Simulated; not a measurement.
The cost of calculations on MoHO

MoHO has 3 atoms, and is taken here with a charge of +1 and with spin multiplicity 9, which need not be its ground state. A run at the CCSDT(Q)/def2-TZVPP level (101 basis functions) took 28 s, on one NVIDIA H100 GPU and 2 threads of an AMD EPYC 7R13 (Zen 3). Every run below took under a minute.

Neighbour distances: Mo–O 2.33 Å, O–H 0.98 Å. Single points, run with an electronic-structure code. Settings: unrestricted; core potential.

Method    Basis                       Energy (hartree)  Correlation energy (hartree)  Wall time  Hardware                                            Notes
PBE       def2-TZVPP (101 functions)  −143.30118        –                             3.0 s      1 × NVIDIA H100 + 2 threads, AMD EPYC 7R13 (Zen 3)
r²SCAN    def2-TZVPP (101 functions)  −143.37884        –                             3.4 s      1 × NVIDIA H100 + 2 threads, AMD EPYC 7R13 (Zen 3)
HF        def2-TZVPP (101 functions)  −142.53081        –                             0.78 s     1 thread, AMD EPYC 7R13 (Zen 3)
B3LYP     def2-TZVPP (101 functions)  −143.38060        –                             3.6 s      1 × NVIDIA H100 + 2 threads, AMD EPYC 7R13 (Zen 3)
PBE0      def2-TZVPP (101 functions)  −143.28739        –                             3.6 s      1 × NVIDIA H100 + 2 threads, AMD EPYC 7R13 (Zen 3)
ωB97M-V   def2-TZVPP (101 functions)  −143.24406        –                             6.5 s      1 × NVIDIA H100 + 2 threads, AMD EPYC 7R13 (Zen 3)
B2PLYP    def2-TZVPP (101 functions)  −143.13459        –                             3.7 s      1 × NVIDIA H100 + 2 threads, AMD EPYC 7R13 (Zen 3)  5 frozen orbitals
MP2       def2-SVP (50 functions)     −142.57318        −0.16510                      0.39 s     1 thread, Arm Neoverse V2                           5 frozen orbitals
RPA@PBE   def2-TZVPP (101 functions)  −142.96674        −0.45898                      4.9 s      1 × NVIDIA H100 + 2 threads, AMD EPYC 7R13 (Zen 3)  5 frozen orbitals
CCSD(T)   def2-TZVPP (101 functions)  −142.79040        −0.25958                      18 s       1 × NVIDIA H100 + 2 threads, AMD EPYC 7R13 (Zen 3)  5 frozen orbitals
CCSD(T)   def2-QZVPP (168 functions)  −142.81411        −0.27851                      8.0 s      1 × NVIDIA H100 + 2 threads, AMD EPYC 7R13 (Zen 3)  5 frozen orbitals
CCSDT(Q)  def2-TZVPP (101 functions)  −142.79127        −0.26046                      28 s       1 × NVIDIA H100 + 2 threads, AMD EPYC 7R13 (Zen 3)  5 frozen orbitals

No ratio to PBE/def2-TZVPP is drawn for the higher levels, because of different hardware or settings or searches for a lower state. CCSDT(Q)/def2-TZVPP lies 0.87 millihartree below CCSD(T)/def2-TZVPP.

The CCSDT(Q)/def2-TZVPP run was launched with:
    dft run in.yaml --threads 2 --pin off --events-out ev --progress --plain --max-ram 24576MiB --backend cuda --devices 0, --max-vram 18GiB

Each time is the wall time of a single run on a shared host, where other jobs can slow it. Other jobs may have used the GPU too. The times of the program are those of a development build of December 2026. Unless noted, its times include a search for a lower state from other starts. Results belong to these settings; their convergence is not shown here.
